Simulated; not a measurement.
# What PBE and HSE06 cost for Si47C47S

The system is a supercell of composition Si47C47S with a charge of +1 per cell. A run at the HSE06 level (95 atoms, 1×1×1 shifted k mesh) finished in 8.2 min, on 8 threads of an Arm Neoverse V1, building on an earlier run. Every run below took under ten minutes.

Cell: 95 atoms, edges of 10.718, 10.718 and 10.129 Å, angles of 90°, 90° and 120°, 10.61 Å³ per atom. Single points with forces, computed with an electronic-structure code. Settings: a 1×1×1 shifted k mesh; spin-polarised; total moment held. Hardware for each run: 8 threads of an Arm Neoverse V1.
- PBE (plane waves to 420 eV with PAW (an earlier set); started from an earlier run): 13 s; gap 0.88 eV, largest force 0.009 eV/Å, net moment 1.00 μB
- r²SCAN (plane waves to 500 eV with PAW (an earlier set)): 60 s; gap 1.52 eV, largest force 0.273 eV/Å, net moment 1.00 μB
- HSE06 (plane waves to 420 eV with PAW (an earlier set); started from an earlier run; also populations, field gradients and analysis of states): 8.2 min; largest force 0.288 eV/Å

No ratio to PBE is drawn for r²SCAN or HSE06, since the runs differ in settings. At one k point in this cell, the results of HSE06 may be off.

The HSE06 run was launched with `dft run input.yaml --threads 8 --pin off --max-ram 19783MiB --backend cpu --events-out ev --progress --plain --runs-dir out`.

Times are wall-clock times, each measured once on a shared host, where other jobs can slow it. The program was a development build of December 2026, and later builds may differ in speed. With spin, its times can include a search for a lower state. Gaps lie between the cell's highest filled and lowest empty level on the k mesh. The results hold for the settings shown, and need not be converged.
